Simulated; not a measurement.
# The cost of calculations on SiN2H10O

SiN2H10O has 14 atoms, and is taken here as neutral and with spin multiplicity 1. A run at the CCSD(T)/def2-TZVPP level (275 basis functions) finished in 2.0 min, on 8 threads of an Arm Neoverse V1. Every run below took under five minutes.

Neighbour distances: Si–N 1.71 to 1.85 Å, Si–H 1.49 to 1.52 Å, O–H 0.96 Å, N–H 1.01 to 1.22 Å. No bond of normal length joins SiN2H7, H, H and HO, which come within 1.00 Å. The geometry comes from a search for a transition state. Single points, computed with an electronic-structure code. Each one ran with 8 threads of an Arm Neoverse V1.

| Method | Basis | Energy (hartree) | Correlation energy (hartree) | HOMO–LUMO gap (eV) | Wall time | Notes |
| --- | --- | --- | --- | --- | --- | --- |
| BLYP-D4 | def2-TZVPP (275 functions) | −480.26281 | – | – | 1.3 s |  |
| PBE-D4 | def2-TZVPP (275 functions) | −479.94824 | – | – | 1.3 s |  |
| B97M-V | def2-TZVPP (275 functions) | −480.19167 | – | – | 4.8 s |  |
| r²SCAN-D4 | def2-TZVPP (275 functions) | −480.18859 | – | – | 2.5 s |  |
| HF | STO-3G (34 functions) | −472.57692 | – | – | 0.10 s |  |
| B3LYP-D4 | def2-TZVPP (275 functions) | −480.35890 | – | – | 1.6 s |  |
| PBE0-D4 | def2-TZVPP (275 functions) | −479.98175 | – | 7.25 | 1.8 s |  |
| ωB97M-V | def2-TZVPP (275 functions) | −480.19280 | – | – | 4.8 s |  |
| B2PLYP | def2-TZVPP (275 functions) | −480.04182 | – | – | 3.3 s | 8 frozen orbitals |
| MP2 | def2-QZVPP (541 functions) | −479.52857 | −0.96009 | – | 16 s | 8 frozen orbitals |
| RPA@PBE | def2-TZVPP (275 functions) | −479.96009 | −1.46702 | – | 3.7 s | 8 frozen orbitals |
| CCSD(T) | def2-TZVPP (275 functions) | −479.51756 | −0.96801 | – | 2.0 min | 8 frozen orbitals |

With matching settings and hardware, B2PLYP/def2-TZVPP took about 2.5 times as long as PBE-D4/def2-TZVPP, RPA@PBE/def2-TZVPP about 2.8 times and CCSD(T)/def2-TZVPP about 92 times. No ratio to PBE-D4/def2-TZVPP is drawn for MP2/def2-QZVPP, since the runs differ in settings.

The CCSD(T)/def2-TZVPP run was launched with `dft run in.yaml --threads 8 --pin off --events-out ev --progress --plain --max-ram 19148MiB`.

Times are wall-clock times, each measured once on a host shared with other jobs, which makes it rough. The times of the program are those of a development build of December 2026. Unless noted, its times include a search for a lower state from other starts. Results belong to these settings; their convergence is not shown here.
